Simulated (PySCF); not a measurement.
# The cost of calculations on C4H13NSi4

C4H13NSi4 (SMILES [SiH3]N([SiH3])C1=C[SiH2]C=C[SiH2]1) has 22 atoms, and is taken here as neutral and with spin multiplicity 1. An NMR calculation at the PBE0/pcSseg-1 level (246 basis functions) finished in 58 s in PySCF, on 1 thread of an Arm Neoverse V2.

Neighbour distances include: Si–N 1.77 Å, Si–C 1.86 to 1.90 Å, C–N 1.41 Å, C–C 1.34 to 1.36 Å. NMR calculations, run with PySCF 2.14.0 (with in-house routines). Settings: pcSseg-1 (246 functions); density fitting. Each run used 1 thread of an Arm Neoverse V2.

| Method | Mean C shielding (ppm) | Mean H shielding (ppm) | HOMO–LUMO gap (eV) | Wall time | Notes |
| --- | --- | --- | --- | --- | --- |
| PBE | 34.8 | 25.82 | 3.72 | 68 s |  |
| PBE0 | 36.1 | 26.01 | 5.72 | 58 s | continuum solvent, chloroform |

No ratio is drawn from the two times, since the runs differ in settings.

Times are wall-clock times, each measured once on a shared host, where other jobs can slow it. The results hold for the settings shown, and need not be converged.
